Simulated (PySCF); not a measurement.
# How long does CAM-B3LYP take for C2H7BBr?

C2H7BBr (SMILES CC[BH2-]Br) has 11 atoms, and is taken here with a charge of −1 and with spin multiplicity 1. A run at the CAM-B3LYP/ma-def2-TZVP level (199 basis functions) finished in 16 s in PySCF, on 1 thread of an Intel Xeon 6975P-C (Granite Rapids). Every run below took under a minute.

Neighbour distances include: B–Br 2.16 Å, C–C 1.52 Å, B–C 1.62 Å, C–H 1.10 to 1.11 Å. Single points, computed with PySCF 2.14.0 (with in-house routines). Settings: ma-def2-TZVP (199 functions); density fitting. Each run used 1 thread of an Intel Xeon 6975P-C (Granite Rapids).

| Method | Energy (hartree) | HOMO–LUMO gap (eV) | Wall time | Notes |
| --- | --- | --- | --- | --- |
| CAM-B3LYP | −2679.66635 | 7.82 | 16 s | continuum solvent, toluene |
| M06-2X | −2679.60613 | 7.65 | 15 s | continuum solvent, diethylether |

No cost ratio is given, since the runs differ in settings.

Times are wall-clock times, each measured once on a host shared with other jobs, which makes it rough. Results belong to these settings; their convergence is not shown here.
